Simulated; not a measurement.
# The cost of calculations on GaBGeSiH4

GaBGeSiH4 has 8 atoms, and is taken here as neutral and with spin multiplicity 1. A run at the CCSD(T)/def2-SVP level (116 basis functions) needed 9.0 s, on 2 threads of an Intel Xeon 6975P-C (Granite Rapids).

Neighbour distances include: Ga–Ge 2.52 Å, Ge–Si 2.25 Å, Ga–Si 2.60 Å, Ga–B 2.08 Å. Single points, run with an electronic-structure code. Each run used 2 threads of an Intel Xeon 6975P-C (Granite Rapids).

| Method | Basis | Energy (hartree) | Correlation energy (hartree) | Wall time | Notes |
| --- | --- | --- | --- | --- | --- |
| MP2 | def2-TZVPP (225 functions) | −4315.18769 | −0.71849 | 7.2 s | 24 frozen orbitals |
| CCSD(T) | def2-SVP (116 functions) | −4314.51419 | −0.68701 | 9.0 s | 24 frozen orbitals |

No cost ratio is given, since the runs differ in settings.

The CCSD(T)/def2-SVP run was launched with `dft run input.yaml --threads 2 --pin off --max-ram 4350MiB --events-out events.jsonl --progress --plain --runs-dir runs`.

Each time is the wall time of a single run on a host shared with other jobs, which makes it rough. The times of the program are those of a development build of December 2026. Unless noted, its times include a search for a lower state from other starts. Results belong to these settings; their convergence is not shown here.
